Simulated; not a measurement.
# Timings for CuH4O2Br2: PBE and PBE0

CuH4O2Br2 has 9 atoms, and is taken here with a charge of +1 and with spin multiplicity 3, which need not be its ground state. A run at the PBE0-D4/def2-TZVP level (227 basis functions) took 14 s, on 4 threads of an Arm Neoverse V1, building on an earlier run. Every run below took under a minute.

Neighbour distances: Br–Br 2.91 Å, Cu–Br 2.38 Å, Cu–O 1.99 to 2.00 Å, O–H 0.97 Å. Single points, run with an electronic-structure code. Settings: def2-TZVP (227 functions); unrestricted; no search from other starts; started from an earlier run. Each run used 4 threads of an Arm Neoverse V1.

| Method | Energy (hartree) | Wall time |
| --- | --- | --- |
| PBE-D4 | −6940.39698 | 8.5 s |
| PBE0-D4 | −6940.56594 | 14 s |

No ratio is drawn from the two times, because of a start from an earlier run.

The PBE0-D4 run was launched with `dft run in.yaml --threads 4 --pin off --events-out ev --progress --plain --max-ram 4787MiB`.

Each time is the wall time of a single run on a host shared with other jobs, which makes it rough. The times of the program are those of a development build of December 2026. The results hold for the settings shown, and need not be converged.
